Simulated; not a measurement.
# The cost of calculations on In2SiNH2F

In2SiNH2F has 7 atoms, and is taken here as neutral and with spin multiplicity 1. A run at the CCSD(T)/def2-SVP level (108 basis functions) finished in 11 s, on 2 threads of an Intel Xeon 6975P-C (Granite Rapids).

Neighbour distances include: In–In 3.44 Å, In–N 2.45 Å, Si–F 1.69 Å, Si–N 1.71 Å. Single points, run with an electronic-structure code. Settings: core potential. Hardware for each run: 2 threads of an Intel Xeon 6975P-C (Granite Rapids).
- PBE0 (def2-TZVPD, 250 functions; also forces): 9.6 s; energy −825.46908 hartree, HOMO–LUMO gap 3.91 eV, dipole 2.13 D
- MP2 (def2-TZVPP, 232 functions; 15 frozen orbitals): 8.1 s; energy −823.71530 hartree, correlation energy −1.12923 hartree
- CCSD(T) (def2-SVP, 108 functions; 15 frozen orbitals): 11 s; energy −822.93133 hartree, correlation energy −0.65381 hartree

No ratio to PBE0/def2-TZVPD is drawn for MP2/def2-TZVPP or CCSD(T)/def2-SVP, since the runs differ in settings.

The CCSD(T)/def2-SVP run was launched with `dft run input.yaml --threads 2 --pin off --max-ram 4350MiB --events-out events.jsonl --progress --plain --runs-dir runs`.

Each time is the wall time of a single run on a shared host, where other jobs can slow it. The program was a development build of December 2026, and later builds may differ in speed. Unless noted, its times include a search for a lower state from other starts. The results hold for the settings shown, and need not be converged.
